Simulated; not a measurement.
CH5OSi: results and run times by method

CH5OSi (SMILES C=[SiH2].[OH-]) has 8 atoms, and is taken here with a charge of −1 and with spin multiplicity 1. A run at the r²SCAN-D4/def2-SVPD level (107 basis functions) finished in 2.2 s, on 2 threads of an Intel Xeon at 2.5 GHz (Skylake/Cascade Lake). Every run below took under ten seconds.

Neighbour distances: Si–C 1.73 Å, Si–H 1.48 to 1.50 Å, O–H 0.96 Å, C–H 1.09 to 1.23 Å. No bond of normal length joins CH4Si and HO, which come within 1.42 Å. Single points, computed with an electronic-structure code. Each one ran with 2 threads of an Intel Xeon at 2.5 GHz (Skylake/Cascade Lake).

Method     Basis                      Energy (hartree)  Wall time  Notes
r²SCAN-D4  def2-SVPD (107 functions)  −405.48925        2.2 s      no search from other starts
HF         STO-3G (24 functions)      −399.33341        0.18 s

No cost ratio is given, since the runs differ in settings.

The r²SCAN-D4/def2-SVPD run was launched with:
    dft run input.yaml --threads 2 --pin off --max-ram 4350MiB --events-out events.jsonl --progress --plain --runs-dir runs

Each time is the wall time of a single run on a host shared with other jobs, which makes it rough. The times of the program are those of a development build of December 2026. Unless noted, its times include a search for a lower state from other starts. The results hold for the settings shown, and need not be converged.
